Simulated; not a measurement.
# Timings for ScN3H6: PBE, PBE0 and more

ScN3H6 has 10 atoms, and is taken here with a charge of −1 and with spin multiplicity 2. A run at the PBE0-D4/def2-TZVPD level (213 basis functions) took 6.0 s, on 4 threads of an Arm Neoverse V2, building on an earlier run. Every run below took under ten seconds.

Neighbour distances: Sc–N 1.99 Å, N–H 1.03 Å. Single points, run with an electronic-structure code. Settings: def2-TZVPD (213 functions); unrestricted; no search from other starts; started from an earlier run. Hardware for each run: 4 threads of an Arm Neoverse V2.

| Method | Energy (hartree) | Wall time |
| --- | --- | --- |
| PBE-D4 | −928.34099 | 4.0 s |
| r²SCAN-D4 | −928.62650 | 8.5 s |
| PBE0-D4 | −928.36854 | 6.0 s |

No ratio to PBE-D4 is drawn for r²SCAN-D4 or PBE0-D4, because of a start from an earlier run. The highest filled level lies above zero in at least one run, where the extra charge is then held only by the finite basis.

The PBE0-D4 run was launched with `dft run in.yaml --threads 4 --pin off --events-out ev --progress --plain --max-ram 3916MiB`.

Times are wall-clock times, each measured once on a host shared with other jobs, which makes it rough. The times of the program are those of a development build of December 2026. The results hold for the settings shown, and need not be converged.
